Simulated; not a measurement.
# C2H4SSi at 6 levels of theory: results, times and hardware

C2H4SSi has 8 atoms, and is taken here as neutral and with spin multiplicity 1. A run at the CCSD(T)/def2-TZVPP level (202 basis functions) needed 50 s, on 2 threads of an Intel Xeon Platinum 8223CL. Every run below took under a minute.

Neighbour distances include: C–S 1.76 Å, Si–C 1.67 Å, C–C 1.31 Å, S–H 1.34 Å. Single points, computed with an electronic-structure code. Settings: def2-TZVPP (202 functions). Each one ran with 2 threads of an Intel Xeon Platinum 8223CL.

| Method | Energy (hartree) | Correlation energy (hartree) | HOMO–LUMO gap (eV) | Wall time | Notes |
| --- | --- | --- | --- | --- | --- |
| PBE-D4 | −765.84150 | – | – | 2.0 s |  |
| r²SCAN-D4 | −766.15709 | – | – | 6.0 s |  |
| B3LYP-D4 | −766.31167 | – | – | 3.0 s |  |
| PBE0-D4 | −765.90148 | – | 5.07 | 5.5 s |  |
| ωB97M-V | −766.17297 | – | – | 8.5 s |  |
| CCSD(T) | −765.15988 | −0.68595 | – | 50 s | 12 frozen orbitals |

On like hardware and at like settings, r²SCAN-D4 took about 3.1 times as long as PBE-D4, ωB97M-V about 4.3 times and CCSD(T) about 26 times.

The CCSD(T) run was launched with `dft run in.yaml --threads 2 --pin off --events-out ev --progress --plain --max-ram 4352MiB`.

Times are wall-clock times, each measured once on a shared host, where other jobs can slow it. The program was a development build of December 2026, and later builds may differ in speed. Unless noted, its times include a search for a lower state from other starts. The results hold for the settings shown, and need not be converged.
